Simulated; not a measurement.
# How long does PBE0 take for In8P7F3?

In8P7F3 has 18 atoms, and is taken here with a charge of −1 and with spin multiplicity 2. A run at the PBE0-D4/def2-TZVP level (752 basis functions) took 20 s, on one NVIDIA H100 GPU and 2 threads of an AMD EPYC 7R13 (Zen 3). Every run below took under a minute.

Neighbour distances: In–In 3.30 to 3.53 Å, In–P 2.49 to 3.05 Å, In–F 2.00 to 2.29 Å, P–P 2.17 to 2.23 Å. Single points, run with an electronic-structure code. Settings: def2-TZVP (752 functions); unrestricted; no search from other starts; density fitting; core potential. Hardware for each run: one NVIDIA H100 GPU and 2 threads of an AMD EPYC 7R13 (Zen 3).
- PBE-D4 (started from an earlier run): 15 s; energy −4209.74162 hartree
- PBE0-D4: 20 s; energy −4209.86445 hartree
- r²SCANh-D4 (started from an earlier run): 46 s; energy −4211.13954 hartree

No ratio to PBE-D4 is drawn for PBE0-D4 or r²SCANh-D4, because of different settings or a start from an earlier run.

The PBE0-D4 run was launched with `dft run in.yaml --threads 2 --pin off --events-out ev --progress --plain --max-ram 32768MiB --backend cuda --devices 0, --max-vram 18GiB`.

Times are wall-clock times, each measured once on a host shared with other jobs, which makes it rough. Other jobs may have used the GPU too. The program was a development build of December 2026, and later builds may differ in speed. Results belong to these settings; their convergence is not shown here.
